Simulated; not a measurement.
How long does CCSD(T) take for C2H6O2Si2?

C2H6O2Si2 has 12 atoms, and is taken here with a charge of +1 and with spin multiplicity 2. A run at the CCSD(T)/def2-TZVPP level (292 basis functions) finished in 53 s, on one NVIDIA H100 GPU and 2 threads of an AMD EPYC 7R13 (Zen 3). Every run below took under a minute.

Neighbour distances include: Si–O 1.63 Å, Si–C 1.83 Å, C–C 1.22 Å, Si–H 1.47 to 1.48 Å. Single points, run with an electronic-structure code. Settings: unrestricted. Each run used one NVIDIA H100 GPU and 2 threads of an AMD EPYC 7R13 (Zen 3).

Method     Basis                       Energy (hartree)  Correlation energy (hartree)  Wall time  Notes
PBE-D4     def2-TZVPP (292 functions)  −808.50691        –                             9.6 s
r²SCAN-D4  def2-TZVPP (292 functions)  −808.89212        –                             18 s
B3LYP-D4   def2-TZVPP (292 functions)  −809.11777        –                             10 s
PBE0-D4    def2-TZVPP (292 functions)  −808.55259        –                             12 s
ωB97M-V    def2-TZVPP (292 functions)  −808.92770        –                             20 s
B2PLYP     def2-TZVPP (292 functions)  −808.64462        –                             19 s       14 frozen orbitals
MP2        def2-QZVPP (548 functions)  −807.73242        −1.02870                      33 s       14 frozen orbitals
CCSD(T)    def2-TZVPP (292 functions)  −807.72365        −1.04922                      53 s       14 frozen orbitals

No ratio to PBE-D4/def2-TZVPP is drawn for the higher levels, because of different settings or searches for a lower state.

The CCSD(T)/def2-TZVPP run was launched with:
    dft run in.yaml --threads 2 --pin off --events-out ev --progress --plain --max-ram 22528MiB --backend cuda --devices 0, --max-vram 18GiB

Each time is the wall time of a single run on a shared host, where other jobs can slow it. Other jobs may have used the GPU too. The program was a development build of December 2026, and later builds may differ in speed. Unless noted, its times include a search for a lower state from other starts. The results hold for the settings shown, and need not be converged.
